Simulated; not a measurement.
# The cost of calculations on LiAlPN2H

LiAlPN2H has 6 atoms, and is taken here as neutral and with spin multiplicity 1. A run at the r²SCAN-D4/def2-SVP level (78 basis functions) finished in 1.1 s, on 2 threads of an Intel Xeon at 2.6 GHz (Ice Lake). Every run below took under ten seconds.

Neighbour distances include: P–N 1.49 Å, Al–N 1.78 Å, Li–P 2.80 Å, Li–Al 2.79 Å. Single points, computed with an electronic-structure code. Each one ran with 2 threads of an Intel Xeon at 2.6 GHz (Ice Lake).

| Method | Basis | Energy (hartree) | Wall time | Notes |
| --- | --- | --- | --- | --- |
| r²SCAN-D4 | def2-SVP (78 functions) | −700.93950 | 1.1 s | no search from other starts |
| HF | STO-3G (34 functions) | −691.23691 | 0.18 s |  |

No ratio is drawn from the two times, since the runs differ in settings.

The r²SCAN-D4/def2-SVP run was launched with `dft run input.yaml --threads 2 --pin off --max-ram 4350MiB --events-out events.jsonl --progress --plain --runs-dir runs`.

Each time is the wall time of a single run on a host shared with other jobs, which makes it rough. The program was a development build of December 2026, and later builds may differ in speed. Unless noted, its times include a search for a lower state from other starts. Results belong to these settings; their convergence is not shown here.
